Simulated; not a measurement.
# How long does CCSD(T) take for CH3BrClSi?

CH3BrClSi (SMILES [CH2][SiH](Cl)Br) has 7 atoms, and is taken here as neutral and with spin multiplicity 2. A run at the CCSD(T)/def2-SVP level (97 basis functions) finished in 17 s, on 2 threads of an Arm Neoverse V2. Every run below took under a minute.

Neighbour distances include: Si–Br 2.24 Å, Si–Cl 2.06 Å, Si–C 1.83 Å, Si–H 1.48 Å. Single points, run with an electronic-structure code. Settings: unrestricted. Hardware for each run: 2 threads of an Arm Neoverse V2.
- PBE0 (def2-TZVPD, 210 functions; also forces): 11 s; energy −3363.22735 hartree, dipole 1.97 D
- MP2 (def2-TZVPP, 205 functions; 20 frozen orbitals): 5.1 s; energy −3361.29576 hartree, correlation energy −0.72048 hartree
- CCSD(T) (def2-SVP, 97 functions; 20 frozen orbitals): 17 s; energy −3360.57110 hartree, correlation energy −0.62121 hartree

No ratio to PBE0/def2-TZVPD is drawn for MP2/def2-TZVPP or CCSD(T)/def2-SVP, since the runs differ in settings.

Another geometry was used too. Neighbour distances include: Si–Br 2.23 Å, Si–Cl 2.02 Å, Si–C 1.84 Å, Si–H 1.45 Å. Single point, computed with an electronic-structure code. Settings: def2-SVP (97 functions); unrestricted; no search from other starts. r²SCAN-D4 took 2.5 s on 2 threads of an Arm Neoverse V2. Result: energy −3363.14123 hartree.

The CCSD(T)/def2-SVP run was launched with `dft run input.yaml --threads 2 --pin off --max-ram 4350MiB --events-out events.jsonl --progress --plain --runs-dir runs`.

Each time is the wall time of a single run on a shared host, where other jobs can slow it. The times of the program are those of a development build of December 2026. Unless noted, its times include a search for a lower state from other starts. The results hold for the settings shown, and need not be converged.
